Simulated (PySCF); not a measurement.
How long does PBE0 take for C5H8N2OS?

C5H8N2OS (SMILES COCCc1ncsn1) has 17 atoms, and is taken here as neutral and with spin multiplicity 1. A TDDFT calculation at the PBE0/def2-SVPD level (254 basis functions) needed 54 s in PySCF, on 1 thread of an Arm Neoverse V2. Every run below took under a minute.

Neighbour distances include: N–S 1.63 Å, C–S 1.73 Å, C–O 1.40 to 1.41 Å, C–N 1.29 to 1.36 Å. TDDFT calculations with polarisability, run with PySCF 2.14.0 (with in-house routines). Settings: def2-SVPD (254 functions); density fitting. Hardware for each run: 1 thread of an Arm Neoverse V2.

Method     Lowest singlet excitation (eV)  HOMO–LUMO gap (eV)  Wall time  Notes
CAM-B3LYP  5.37                            8.47                44 s       3 singlets; Tamm–Dancoff
PBE0       5.18                            6.01                54 s       6 singlets and 2 triplets; also fields on a grid

No cost ratio is given, since the runs differ in settings.

Times are wall-clock times, each measured once on a host shared with other jobs, which makes it rough. Results belong to these settings; their convergence is not shown here.
